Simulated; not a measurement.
# What PBE and HSE06 cost for Mg64O63

The system is a supercell of composition Mg64O63. A run at the HSE06 level (127 atoms, 1×1×1 k mesh) finished in 20 s, on one NVIDIA H100 GPU and 4 threads of an AMD EPYC 7R13 (Zen 3).

Cell: 127 atoms, edges of 12.033 Å, angles of 60°, 9.70 Å³ per atom. Single points with forces, run with an electronic-structure code. Settings: no spin polarisation. Each one ran with one NVIDIA H100 GPU and 4 threads of an AMD EPYC 7R13 (Zen 3).

| Method | Basis | k mesh | Gap (eV) | Largest force (eV/Å) | Wall time |
| --- | --- | --- | --- | --- | --- |
| PBE | PAW (an earlier set), 420 eV | 1×1×1 shifted | 2.47 | 0.045 | 2.8 s |
| r²SCAN | PAW (an earlier set), 500 eV | 1×1×1 | 2.88 | 0.054 | 2.6 s |
| HSE06 | PAW (an earlier set), 420 eV | 1×1×1 | 3.30 | 0.071 | 20 s |

No ratio to PBE is drawn for r²SCAN or HSE06, since the runs differ in settings.

Each time is the wall time of a single run on a shared host, where other jobs can slow it. Other jobs may have used the GPU too. The times of the program are those of a development build of December 2026. Gaps lie between the cell's highest filled and lowest empty level on the k mesh. Results belong to these settings; their convergence is not shown here.
